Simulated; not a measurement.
# How long does CCSD(T) take for C4H10OSi?

C4H10OSi (SMILES OC1CC([SiH3])C1) has 16 atoms, and is taken here as neutral and with spin multiplicity 1. A run at the CCSD(T)/def2-SVP level (138 basis functions) needed 1.8 min, on 2 threads of an AMD EPYC (Zen 3). Every run below took under five minutes.

Neighbour distances include: Si–C 1.88 Å, C–O 1.40 Å, C–C 1.55 to 1.56 Å, Si–H 1.50 Å. Single points, run with an electronic-structure code. Hardware for each run: 2 threads of an AMD EPYC (Zen 3).

| Method | Basis | Energy (hartree) | Correlation energy (hartree) | HOMO–LUMO gap (eV) | Dipole (D) | Wall time | Notes |
| --- | --- | --- | --- | --- | --- | --- | --- |
| PBE0 | def2-SVPD (207 functions) | −522.48730 | – | 8.26 | 0.82 | 31 s | also forces |
| MP2 | def2-TZVPP (337 functions) | −522.19921 | −1.04948 | – | – | 45 s | 10 frozen orbitals |
| CCSD(T) | def2-SVP (138 functions) | −521.73092 | −0.94610 | – | – | 1.8 min | 10 frozen orbitals |

No ratio to PBE0/def2-SVPD is drawn for MP2/def2-TZVPP or CCSD(T)/def2-SVP, since the runs differ in settings.

Another geometry was used too. Neighbour distances include: Si–C 1.90 Å, C–O 1.40 Å, C–C 1.54 Å, Si–H 1.46 to 1.47 Å. Single point, run with an electronic-structure code. Settings: def2-SVP (138 functions); no search from other starts. r²SCAN-D4 took 8.4 s on 2 threads of an AMD EPYC (Zen 3). Result: energy −522.69006 hartree, HOMO–LUMO gap 6.74 eV.

The CCSD(T)/def2-SVP run was launched with `dft run input.yaml --threads 2 --pin off --max-ram 5220MiB --events-out events.jsonl --progress --plain --runs-dir runs`.

Times are wall-clock times, each measured once on a host shared with other jobs, which makes it rough. The program was a development build of December 2026, and later builds may differ in speed. Unless noted, its times include a search for a lower state from other starts. The results hold for the settings shown, and need not be converged.
